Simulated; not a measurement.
# What PBE and CAM-B3LYP cost for CH6GeO2

CH6GeO2 has 10 atoms, and is taken here as neutral and with spin multiplicity 1. A geometry optimisation at the CAM-B3LYP-D4/def2-SVP level (104 basis functions) took 23 s, on 4 threads of an Arm Neoverse V1.

Neighbour distances at the start include: Ge–O 1.77 Å, Ge–C 1.96 Å, Ge–H 1.55 Å, O–H 1.01 Å. Geometry optimisations, computed with an electronic-structure code. Settings: def2-SVP (104 functions).

| Method | Energy (hartree) | Dipole (D) | Wall time | Hardware |
| --- | --- | --- | --- | --- |
| PBE | −2268.27094 | 1.85 | 31 s | 2 threads, AMD EPYC 7R43 (Zen 3) |
| CAM-B3LYP-D4 | −2268.85839 | 1.98 | 23 s | 4 threads, Arm Neoverse V1 |

No ratio is drawn from the two times, since the runs differ in hardware.

The CAM-B3LYP-D4 run was launched with `dft run input.yaml --threads 4 --pin off --max-ram 5120MiB --backend cpu --events-out ev --progress --plain --runs-dir out`.

Each time is the wall time of a single run on a shared host, where other jobs can slow it. The times of the program are those of a development build of December 2026. Unless noted, its times include a search for a lower state from other starts. Results belong to these settings; their convergence is not shown here.
